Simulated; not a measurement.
# In2HI3: results and run times by method

The system is a crystal of composition In2HI3. A run at the r²SCAN level (6 atoms, 6×6×4 k mesh) needed 44 s, on 1 thread of an Intel Xeon 6975P-C (Granite Rapids). Every run below took under five minutes.

Cell: 6 atoms, space group Cm, edges of 7.064, 7.064 and 8.778 Å, angles of 114.5°, 114.5° and 39.8°, 41.97 Å³ per atom. Single points, computed with an electronic-structure code. Settings: a 6×6×4 k mesh; no spin polarisation. Hardware for each run: 1 thread of an Intel Xeon 6975P-C (Granite Rapids).

| Method | Basis | Gap (eV) | Pressure (GPa) | Largest force (eV/Å) | Wall time | Notes |
| --- | --- | --- | --- | --- | --- | --- |
| PBE | PAW, 420 eV | 1.87 | – | – | 61 s | started from an earlier run; also bands on a path |
| r²SCAN | PAW, 500 eV | 2.11 | −0.6 | 0.236 | 44 s | also forces and stress |

No ratio is drawn from the two times, since the runs differ in settings.

The r²SCAN run was launched with `dft run input.yaml --threads 1 --pin off --max-ram 2560MiB --backend cpu --events-out ev --progress --plain --runs-dir out`.

Times are wall-clock times, each measured once on a shared host, where other jobs can slow it. The times of the program are those of a development build of December 2026. Gaps are read on the k mesh, which can miss the band edges. The results hold for the settings shown, and need not be converged.
